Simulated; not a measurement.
# How long does HSE06 take for Mg63CrSi32?

The system is a supercell of composition Mg63CrSi32 with a charge of +1 per cell. A run at the HSE06 level (96 atoms, 1×1×1 shifted k mesh) took 91 s, on one NVIDIA GB200 GPU and 8 threads of an Arm Neoverse V2. Every run below took under five minutes.

Cell: 96 atoms, edges of 12.649 Å, angles of 90°, 21.08 Å³ per atom. Single point with forces, populations and analysis of states, run with an electronic-structure code. Settings: plane waves to 420 eV with PAW; a 1×1×1 shifted k mesh; spin-polarised; symmetry off. HSE06 took 91 s on one NVIDIA GB200 GPU and 8 threads of an Arm Neoverse V2. Result: largest force 0.471 eV/Å.

At one k point in this cell, the results of HSE06 may be off.

Starting cell: 96 atoms, edges of 12.649 Å, angles of 90°, 21.08 Å³ per atom. Its atoms' positions may differ from those above. Relaxation of the atoms, computed with an electronic-structure code. Further output: populations. Settings: plane waves to 420 eV with PAW; a 1×1×1 shifted k mesh; spin-polarised; symmetry off. PBEsol took 5.9 s on one NVIDIA GB200 GPU and 8 threads of an Arm Neoverse V2. Result: gap 0.35 eV, net moment 3.00 μB.

The HSE06 run was launched with `dft run in.yaml --threads 8 --pin off --max-ram 118750MiB --runs-dir r --events-out ev --progress --plain --backend cuda --devices 0, --max-vram 170GiB`.

Times are wall-clock times, each measured once on a host shared with other jobs, which makes it rough. Other jobs may have used the GPU too. The program was a development build of December 2026, and later builds may differ in speed. With spin, its times can include a search for a lower state. Gaps lie between the cell's highest filled and lowest empty level on the k mesh. Results belong to these settings; their convergence is not shown here.
